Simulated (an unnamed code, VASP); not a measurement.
# Timings for BeIn15O23: PBE, HSE06 and more

The system is a supercell of composition BeIn15O23. A run at the HSE06 level (39 atoms, 1×1×1 shifted k mesh) needed 2.5 min in the unnamed code, on 8 threads of an Arm Neoverse V2.

Cell: 39 atoms, edges of 8.910 Å, angles of 109.5°, 13.96 Å³ per atom. Single points with forces, run with the unnamed code. Settings: spin-polarised; total moment held. Each run used 8 threads of an Arm Neoverse V2.
- LDA (plane waves to 420 eV with PAW (an earlier set); 1×1×1 shifted mesh): 7.2 s; gap 0.31 eV, largest force 0.441 eV/Å, net moment 1.00 μB
- PBE (plane waves to 420 eV with PAW (an earlier set); 2×2×2 shifted mesh): 29 s; no gap, largest force 0.505 eV/Å, net moment 1.00 μB
- r²SCAN (plane waves to 500 eV with PAW (an earlier set); 1×1×1 shifted mesh): 17 s; gap 0.84 eV, largest force 0.261 eV/Å, net moment 1.00 μB
- HSE06 (plane waves to 420 eV with PAW (an earlier set); 1×1×1 shifted mesh): 2.5 min; gap 1.34 eV, largest force 0.412 eV/Å, net moment 1.00 μB

No ratio to PBE is drawn for r²SCAN or HSE06, since the runs differ in settings. From LDA to HSE06 the gap goes from 0.31 to 1.34 eV.

Cell: 39 atoms, edges of 8.910 Å, angles of 109.5°, 13.96 Å³ per atom. Its atoms' positions may differ from those above. Single points with forces, stress and populations, computed with VASP 6.6.1. Settings: a 1×1×1 k mesh; spin-polarised; total moment held.
- PBE (plane waves to 520 eV with PAW (Be, In_d, O)): pressure −0.4 GPa, largest force 0.039 eV/Å, net moment 1.00 μB
- r²SCANh (plane waves to 580 eV with PAW (Be, In_d, O); PRECFOCK = Fast): pressure −7.5 GPa, largest force 0.329 eV/Å, net moment 1.00 μB

The HSE06 run was launched with `dft run input.yaml --threads 8 --pin off --max-ram 18841MiB --backend cpu --events-out ev --progress --plain --runs-dir out`.

Each time is the wall time of a single run on a shared host, where other jobs can slow it. The unnamed code was a development build of December 2026, and later builds may differ in speed. With spin, its times can include a search for a lower state. Gaps lie between the cell's highest filled and lowest empty level on the k mesh. The 1×1×1 mesh is coarse, and a denser one would cost more. Results belong to these settings; their convergence is not shown here.
